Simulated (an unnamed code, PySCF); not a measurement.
# C3H7P: results and run times by method

C3H7P (SMILES [H]P=CCC) has 11 atoms, and is taken here as neutral and with spin multiplicity 1. A run at the CCSD(T)/def2-SVP level (95 basis functions) finished in 4.5 s in the unnamed code, on 2 threads of an Intel Xeon at 2.7 GHz.

Neighbour distances: C–P 1.67 Å, C–C 1.49 to 1.53 Å, P–H 1.41 Å, C–H 1.08 to 1.10 Å. NMR calculations, run with PySCF 2.14.0 (with in-house routines). Settings: density fitting. Each one ran with 1 thread of an Arm Neoverse V1.

| Method | Basis | Mean C shielding (ppm) | Mean H shielding (ppm) | HOMO–LUMO gap (eV) | Notes |
| --- | --- | --- | --- | --- | --- |
| OPBE | aug-pcSseg-1 (174 functions) | 96.8 | 28.00 | 3.96 |  |
| PBE0 | pcSseg-1 (110 functions) | 91.7 | 28.18 | 5.84 | also field gradients |

Another geometry was used too. Neighbour distances: C–P 1.67 Å, C–C 1.49 to 1.53 Å, P–H 1.44 Å, C–H 1.10 to 1.11 Å. Single points, run with the unnamed code. Each one ran with 2 threads of an Intel Xeon at 2.7 GHz.

| Method | Basis | Energy (hartree) | Correlation energy (hartree) | Wall time | Notes |
| --- | --- | --- | --- | --- | --- |
| MP2 | def2-TZVPP (233 functions) | −459.10323 | −0.66708 | 5.1 s | 8 frozen orbitals |
| CCSD(T) | def2-SVP (95 functions) | −458.81015 | −0.62103 | 4.5 s | 8 frozen orbitals |

No cost ratio is given, since the runs differ in settings.

Neighbour distances: C–P 1.67 Å, C–C 1.49 to 1.53 Å, P–H 1.41 Å, C–H 1.08 to 1.10 Å. Single point, run with the unnamed code. Settings: def2-SVP (95 functions); no search from other starts. r²SCAN-D4 took 1.9 s on 2 threads of an Intel Xeon at 2.7 GHz. Result: energy −459.55336 hartree.

The CCSD(T)/def2-SVP run was launched with `dft run input.yaml --threads 2 --pin off --max-ram 4350MiB --events-out events.jsonl --progress --plain --runs-dir runs`.

Times are wall-clock times, each measured once on a shared host, where other jobs can slow it. The times of the unnamed code are those of a development build of December 2026. Unless noted, its times include a search for a lower state from other starts. The results hold for the settings shown, and need not be converged.
